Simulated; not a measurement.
# What BLYP and CCSD(T) cost for C2H5FSi

C2H5FSi (SMILES C=C(F)[SiH3]) has 9 atoms, and is taken here as neutral and with spin multiplicity 1. A run at the CCSD(T)/def2-TZVPP level (205 basis functions) needed 56 s, on 2 threads of an Arm Neoverse V2.

Neighbour distances include: Si–C 1.88 Å, C–F 1.35 Å, C–C 1.32 Å, Si–H 1.48 Å. Single points, run with an electronic-structure code. Each run used 2 threads of an Arm Neoverse V2.

| Method | Basis | Energy (hartree) | Correlation energy (hartree) | HOMO–LUMO gap (eV) | Dipole (D) | Wall time | Notes |
| --- | --- | --- | --- | --- | --- | --- | --- |
| BLYP-D4 | def2-TZVPP (205 functions) | −468.56601 | – | 5.19 | – | 1.8 s |  |
| revPBE-D4 | def2-TZVPP (205 functions) | −468.50157 | – | 5.22 | – | 1.7 s |  |
| B97M-V | def2-TZVPP (205 functions) | −468.49135 | – | 5.67 | – | 7.5 s |  |
| r²SCAN-D4 | def2-TZVPP (205 functions) | −468.48374 | – | 5.63 | 1.25 | 4.2 s | also forces |
| HSE06-D4 | def2-TZVPP (205 functions) | −468.27140 | – | 6.61 | – | 2.6 s |  |
| PBE0-D4 | def2-TZVPP (205 functions) | −468.28721 | – | 7.40 | – | 2.3 s |  |
| ωB97X-V | def2-TZVPP (205 functions) | −468.49764 | – | 11.99 | – | 7.0 s |  |
| B2PLYP | def2-TZVPP (205 functions) | −468.35302 | – | – | – | 4.2 s | 8 frozen orbitals |
| MP2 | def2-QZVPP (391 functions) | −467.83393 | −0.74848 | – | – | 15 s | 8 frozen orbitals |
| RPA@PBE | def2-TZVPP (205 functions) | −468.17503 | −1.15890 | – | – | 4.2 s | 8 frozen orbitals |
| CCSD(T) | def2-TZVPP (205 functions) | −467.82863 | −0.76017 | – | – | 56 s | 8 frozen orbitals |

At the same numerical settings on the same kind of machine, B2PLYP/def2-TZVPP took about 2.3 times as long as BLYP-D4/def2-TZVPP, RPA@PBE/def2-TZVPP about 2.3 times and CCSD(T)/def2-TZVPP about 31 times. No ratio to BLYP-D4/def2-TZVPP is drawn for r²SCAN-D4/def2-TZVPP or MP2/def2-QZVPP, since the runs differ in settings.

The CCSD(T)/def2-TZVPP run was launched with `dft run in.yaml --threads 2 --pin off --events-out ev --progress --plain --max-ram 4352MiB`.

Times are wall-clock times, each measured once on a shared host, where other jobs can slow it. The times of the program are those of a development build of December 2026. Unless noted, its times include a search for a lower state from other starts. Results belong to these settings; their convergence is not shown here.
